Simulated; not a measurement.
# What BLYP and CCSD(T) cost for C3H3BrTe

C3H3BrTe has 8 atoms, and is taken here as neutral and with spin multiplicity 1. A run at the CCSD(T)/def2-TZVPP level (233 basis functions) finished in 5.7 min, on 4 threads of an Arm Neoverse V1. Every run below took under ten minutes.

Neighbour distances: C–Te 2.10 to 2.65 Å, C–Br 1.93 Å, C–C 1.33 to 1.49 Å, C–H 1.08 to 1.09 Å. Single points, computed with an electronic-structure code. Settings: core potential. Each one ran with 4 threads of an Arm Neoverse V1.

| Method | Basis | Energy (hartree) | Correlation energy (hartree) | HOMO–LUMO gap (eV) | Dipole (D) | Wall time | Notes |
| --- | --- | --- | --- | --- | --- | --- | --- |
| BLYP-D4 | def2-TZVPP (233 functions) | −2958.23467 | – | 2.23 | – | 2.7 s |  |
| revPBE-D4 | def2-TZVPP (233 functions) | −2958.11270 | – | 2.31 | – | 2.8 s |  |
| B97M-V | def2-TZVPP (233 functions) | −2957.82183 | – | 2.65 | – | 14 s |  |
| r²SCAN-D4 | def2-TZVPP (233 functions) | −2958.31209 | – | 2.58 | 1.69 | 7.0 s | also forces |
| HSE06-D4 | def2-TZVPP (233 functions) | −2957.86700 | – | 3.32 | – | 4.8 s |  |
| LC-ωPBE | def2-TZVPP (233 functions) | −2957.87692 | – | 8.74 | – | 3.6 s |  |
| PBE0-D4 | def2-TZVPP (233 functions) | −2957.87102 | – | 4.08 | – | 4.3 s |  |
| PBE-QIDH | def2-TZVPP (233 functions) | −2957.37136 | – | – | – | 9.0 s | 16 frozen orbitals |
| MP2 | def2-QZVPP (432 functions) | −2956.53106 | −1.73258 | – | – | 31 s | 16 frozen orbitals |
| RPA@PBE | def2-TZVPP (233 functions) | −2956.44360 | −1.76114 | – | – | 12 s | 16 frozen orbitals |
| CCSD(T) | def2-TZVPP (233 functions) | −2956.00595 | −1.26380 | – | – | 5.7 min | 16 frozen orbitals |

On like hardware and at like settings, PBE-QIDH/def2-TZVPP took about 3.3 times as long as BLYP-D4/def2-TZVPP, RPA@PBE/def2-TZVPP about 4.2 times and CCSD(T)/def2-TZVPP about 130 times. No ratio to BLYP-D4/def2-TZVPP is drawn for r²SCAN-D4/def2-TZVPP or MP2/def2-QZVPP, since the runs differ in settings.

The CCSD(T)/def2-TZVPP run was launched with `dft run in.yaml --threads 4 --pin off --events-out ev --progress --plain --max-ram 10444MiB`.

Each time is the wall time of a single run on a host shared with other jobs, which makes it rough. The times of the program are those of a development build of December 2026. Unless noted, its times include a search for a lower state from other starts. The results hold for the settings shown, and need not be converged.
